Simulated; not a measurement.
Timings for GaAsH3F3: r²SCAN, CCSD(T) and more

GaAsH3F3 has 8 atoms, and is taken here as neutral and with spin multiplicity 1. A run at the CCSD(T)/def2-SVP level (121 basis functions) took 23 s, on 2 threads of an Arm Neoverse V2. Every run below took under a minute.

Neighbour distances: As–F 1.85 Å, Ga–F 1.77 to 2.06 Å, As–H 1.52 Å, Ga–H 1.54 Å. Single points, computed with an electronic-structure code. Hardware for each run: 2 threads of an Arm Neoverse V2.

Method   Basis                       Energy (hartree)  Correlation energy (hartree)  Wall time  Notes
MP2      def2-TZVPP (231 functions)  −4459.01201       −1.25814                      7.2 s      21 frozen orbitals
CCSD(T)  def2-SVP (121 functions)    −4457.88925       −1.04555                      23 s       21 frozen orbitals

No ratio is drawn from the two times, since the runs differ in settings.

Another geometry was used too. Neighbour distances: As–F 1.87 Å, Ga–F 1.74 to 2.23 Å, As–H 1.49 Å, Ga–H 1.48 Å. Single point, run with an electronic-structure code. Settings: def2-SVP (121 functions); no search from other starts. r²SCAN-D4 took 2.1 s on 2 threads of an Arm Neoverse V2. Result: energy −4461.25841 hartree, HOMO–LUMO gap 4.94 eV.

The CCSD(T)/def2-SVP run was launched with:
    dft run input.yaml --threads 2 --pin off --max-ram 5220MiB --events-out events.jsonl --progress --plain --runs-dir runs

Times are wall-clock times, each measured once on a shared host, where other jobs can slow it. The program was a development build of December 2026, and later builds may differ in speed. Unless noted, its times include a search for a lower state from other starts. Results belong to these settings; their convergence is not shown here.
